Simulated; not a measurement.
# Si3NH7S: results and run times by method

Si3NH7S (SMILES N[SiH]1[SiH2][SiH2]S1) has 12 atoms, and is taken here as neutral and with spin multiplicity 3, which need not be its ground state. A run at the PBE0/def2-SVPD level (175 basis functions) took 1.7 min, on 2 threads of an AMD EPYC (Zen 3). Every run below took under five minutes.

Neighbour distances include: Si–S 2.18 to 2.21 Å, Si–Si 2.36 Å, Si–N 1.72 Å, Si–H 1.49 to 1.50 Å. Single point, run with an electronic-structure code. Settings: def2-SVPD (175 functions); unrestricted. PBE0 took 1.7 min on 2 threads of an AMD EPYC (Zen 3). Result: energy −1324.54617 hartree.

Another geometry was used too. Neighbour distances include: Si–S 2.17 to 2.22 Å, Si–Si 2.33 to 2.34 Å, Si–N 1.72 Å, Si–H 1.46 to 1.47 Å. Single point, run with an electronic-structure code. Settings: def2-SVP (121 functions); unrestricted; no search from other starts. r²SCAN-D4 took 15 s on 2 threads of an AMD EPYC (Zen 3). Result: energy −1324.96272 hartree.

The PBE0/def2-SVPD run was launched with `dft run input.yaml --threads 2 --pin off --max-ram 4350MiB --events-out events.jsonl --progress --plain --runs-dir runs`.

Times are wall-clock times, each measured once on a shared host, where other jobs can slow it. The program was a development build of December 2026, and later builds may differ in speed. Unless noted, its times include a search for a lower state from other starts. The results hold for the settings shown, and need not be converged.
